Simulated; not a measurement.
The cost of calculations on Na3CuO2

The system is a crystal of composition Na3CuO2. A relaxation of cell and atoms at the r²SCAN+rVV10 level (12 atoms, 6×6×6 k mesh) finished in 2.0 min, on 4 threads of an Arm Neoverse V2. Every run below took under five minutes.

Starting cell: 12 atoms, space group Ibam, edges of 6.547 Å, angles of 132.6°, 74.5° and 126.2°, 13.55 Å³ per atom. Relaxation of cell and atoms, computed with an electronic-structure code. Further output: fields on a grid. Settings: plane waves to 500 eV with PAW; a 6×6×6 k mesh; no spin polarisation. r²SCAN+rVV10 took 2.0 min on 4 threads of an Arm Neoverse V2. Result: relaxed volume 13.25 Å³/atom, gap 1.55 eV.

Starting cell: 12 atoms, space group Ibam, edges of 6.642 Å, angles of 132.6°, 74.5° and 126.2°, 14.15 Å³ per atom. Relaxation of cell and atoms, run with an electronic-structure code. Further output: fields on a grid. Settings: plane waves to 420 eV with PAW; a 6×6×6 k mesh; no spin polarisation. PBEsol took 50 s on 4 threads of an Arm Neoverse V2. Result: relaxed volume 13.55 Å³/atom, gap 1.23 eV.

The r²SCAN+rVV10 run was launched with:
    dft run input.yaml --threads 4 --pin off --max-ram 4608MiB --backend cpu --events-out ev --progress --plain --runs-dir out

Times are wall-clock times, each measured once on a shared host, where other jobs can slow it. The times of the program are those of a development build of December 2026. Gaps are read on the k mesh, which can miss the band edges. The results hold for the settings shown, and need not be converged.
